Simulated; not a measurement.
The cost of calculations on Rb2PtC2

The system is a crystal of composition Rb2PtC2. A run at the HSE06 level (5 atoms, 6×6×4 k mesh) needed 77 s, on 4 threads of an Intel Xeon 6975P-C (Granite Rapids). Every run below took under five minutes.

Cell: 5 atoms, space group P-3m1, edges of 5.388, 5.388 and 5.221 Å, angles of 90°, 90° and 120°, 26.25 Å³ per atom. Single points with forces and stress, run with an electronic-structure code. Settings: no spin polarisation.

Method  Basis        k mesh  Gap (eV)  Pressure (GPa)  Largest force (eV/Å)  Wall time  Hardware                                        Notes
PBE     PAW, 420 eV  6×6×6   1.14      1.2             0.636                 2.2 s      4 threads, Intel Xeon 6975P-C (Granite Rapids)  also bands on a path
r²SCAN  PAW, 500 eV  6×6×4   1.26      0.0             0.001                 5.3 s      2 threads, Arm Neoverse V2
HF      PAW, 420 eV  6×6×4   7.26      3.3             4.060                 93 s       4 threads, Intel Xeon 6975P-C (Granite Rapids)  also bands on a path and fields on a grid
HSE06   PAW, 420 eV  6×6×4   1.84      0.3             0.551                 77 s       4 threads, Intel Xeon 6975P-C (Granite Rapids)  also bands on a path and fields on a grid
PBE0    PAW, 420 eV  6×6×4   2.50      0.3             0.656                 76 s       4 threads, Intel Xeon 6975P-C (Granite Rapids)  also bands on a path

At the same numerical settings on the same kind of machine, HSE06 took about 0.83 times as long as HF. A ratio under one can come from fewer iterations or a quieter host. No ratio to HF is drawn for PBE0, since the runs differ in settings.

Starting cell: 5 atoms, space group P-3m1, edges of 5.463, 5.463 and 5.247 Å, angles of 90°, 90° and 120°, 27.12 Å³ per atom. Relaxations of cell and atoms, computed with an electronic-structure code. Settings: a 6×6×4 k mesh; no spin polarisation. Hardware for each run: 4 threads of an Intel Xeon 6975P-C (Granite Rapids).

Method  Basis        Relaxed volume (Å³/atom)  Gap (eV)  Wall time  Notes
PBEsol  PAW, 420 eV  25.67                     1.07      4.6 s
r²SCAN  PAW, 500 eV  26.25                     1.26      10 s       also fields on a grid

No cost ratio is given, since the runs differ in settings.

The HSE06 run was launched with:
    dft run input.yaml --threads 4 --pin off --max-ram 5529MiB --backend cpu --events-out ev --progress --plain --runs-dir out

Each time is the wall time of a single run on a shared host, where other jobs can slow it. The program was a development build of December 2026, and later builds may differ in speed. Gaps are read on the k mesh, which can miss the band edges. Results belong to these settings; their convergence is not shown here.
